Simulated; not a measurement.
# The cost of calculations on Ti2As2O7

The system is a crystal of composition Ti2As2O7. A relaxation of cell and atoms at the r²SCAN level (11 atoms, 4×4×4 k mesh) needed 4.8 min, on 2 threads of an Intel Xeon Platinum 8488C (Sapphire Rapids), building on an earlier run. Every run below took under five minutes.

Starting cell: 11 atoms, space group C2/m, edges of 5.455, 5.455 and 4.645 Å, angles of 82.9°, 82.9° and 104.9°, 11.89 Å³ per atom. Relaxation of cell and atoms, run with an electronic-structure code. Further output: DOS, populations and fields on a grid. Settings: plane waves to 500 eV with PAW; a 4×4×4 k mesh; no spin polarisation; started from an earlier run. r²SCAN took 4.8 min on 2 threads of an Intel Xeon Platinum 8488C (Sapphire Rapids). Result: relaxed volume 13.56 Å³/atom, gap 1.64 eV.

Another cell: 11 atoms, space group C2/m, edges of 5.655, 5.655 and 4.736 Å, angles of 82.3°, 82.3° and 104.6°, 13.00 Å³ per atom. Single point with forces, stress, DOS, populations and fields on a grid, run with an electronic-structure code. Settings: plane waves to 420 eV with PAW; a 4×4×4 k mesh; spin-polarised; symmetry off; started from an earlier run. PBE+U (U = 3.5 eV on Ti) took 20 s on 2 threads of an Intel Xeon 6975P-C (Granite Rapids). Result: no gap, pressure 7.9 GPa, largest force 6.192 eV/Å, net moment 3.99 μB.

The forces show that the atoms are well away from equilibrium.

The r²SCAN run was launched with `dft run input.yaml --threads 2 --pin off --max-ram 2560MiB --backend cpu --events-out ev --progress --plain --runs-dir out`.

Times are wall-clock times, each measured once on a shared host, where other jobs can slow it. The program was a development build of December 2026, and later builds may differ in speed. Gaps are read on the k mesh, which can miss the band edges. Results belong to these settings; their convergence is not shown here.
